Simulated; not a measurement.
CAlP: results and run times by method

CAlP has 3 atoms, and is taken here as neutral and with spin multiplicity 5, which need not be its ground state. A run at the CCSDT(Q)/cc-pVTZ level (98 basis functions) needed 26 s, on one NVIDIA H100 GPU and 2 threads of an AMD EPYC 7R13 (Zen 3). Every run below took under five minutes.

Neighbour distances: C–P 1.57 Å, Al–C 1.85 Å. Single points, run with an electronic-structure code. Settings: unrestricted.

Method    Basis                       Energy (hartree)  Correlation energy (hartree)  Wall time  Hardware                                            Notes
PBE       cc-pVTZ (98 functions)      −621.34247        –                             3.5 s      1 × NVIDIA H100 + 2 threads, AMD EPYC 7R13 (Zen 3)
r²SCAN    cc-pVTZ (98 functions)      −621.61548        –                             1.9 s      1 × NVIDIA H100 + 2 threads, AMD EPYC 7R13 (Zen 3)
HF        cc-pVTZ (98 functions)      −620.37313        –                             9.0 s      1 thread, AMD EPYC 7R13 (Zen 3)
B3LYP     cc-pVTZ (98 functions)      −621.71504        –                             1.6 s      1 × NVIDIA H100 + 2 threads, AMD EPYC 7R13 (Zen 3)
PBE0      cc-pVTZ (98 functions)      −621.39127        –                             1.8 s      1 × NVIDIA H100 + 2 threads, AMD EPYC 7R13 (Zen 3)
ωB97M-V   cc-pVTZ (98 functions)      −621.62071        –                             2.7 s      1 × NVIDIA H100 + 2 threads, AMD EPYC 7R13 (Zen 3)
B2PLYP    cc-pVTZ (98 functions)      −621.40317        –                             2.6 s      1 × NVIDIA H100 + 2 threads, AMD EPYC 7R13 (Zen 3)  11 frozen orbitals
MP2       6-31G* (53 functions)       −620.51089        −0.20326                      3.5 s      1 thread, Arm Neoverse V2                           11 frozen orbitals; also forces
RPA@PBE   cc-pVTZ (98 functions)      −620.86219        −0.52890                      4.3 s      1 × NVIDIA H100 + 2 threads, AMD EPYC 7R13 (Zen 3)  11 frozen orbitals
CCSD(T)   cc-pVTZ (98 functions)      −620.69298        −0.31983                      8.5 s      1 × NVIDIA H100 + 2 threads, AMD EPYC 7R13 (Zen 3)  11 frozen orbitals
CCSD(T)   def2-QZVPP (197 functions)  −620.72405        −0.33825                      92 s       4 threads, Intel Xeon 6975P-C (Granite Rapids)      11 frozen orbitals
CCSDT(Q)  cc-pVTZ (98 functions)      −620.69843        −0.32529                      26 s       1 × NVIDIA H100 + 2 threads, AMD EPYC 7R13 (Zen 3)  11 frozen orbitals

No ratio to PBE/cc-pVTZ is drawn for the higher levels, because of different hardware or settings or searches for a lower state. ⟨S²⟩ of the unrestricted determinant reaches 6.15, against 6.00 for a pure spin state. CCSDT(Q)/cc-pVTZ lies 5.45 millihartree below CCSD(T)/cc-pVTZ. The T1 diagnostic reaches 0.072, so coupled cluster is less dependable here than usual.

The CCSDT(Q)/cc-pVTZ run was launched with:
    dft run in.yaml --threads 2 --pin off --events-out ev --progress --plain --max-ram 16896MiB --backend cuda --devices 0, --max-vram 18GiB

Each time is the wall time of a single run on a shared host, where other jobs can slow it. Other jobs may have used the GPU too. The times of the program are those of a development build of December 2026. Unless noted, its times include a search for a lower state from other starts. Results belong to these settings; their convergence is not shown here.
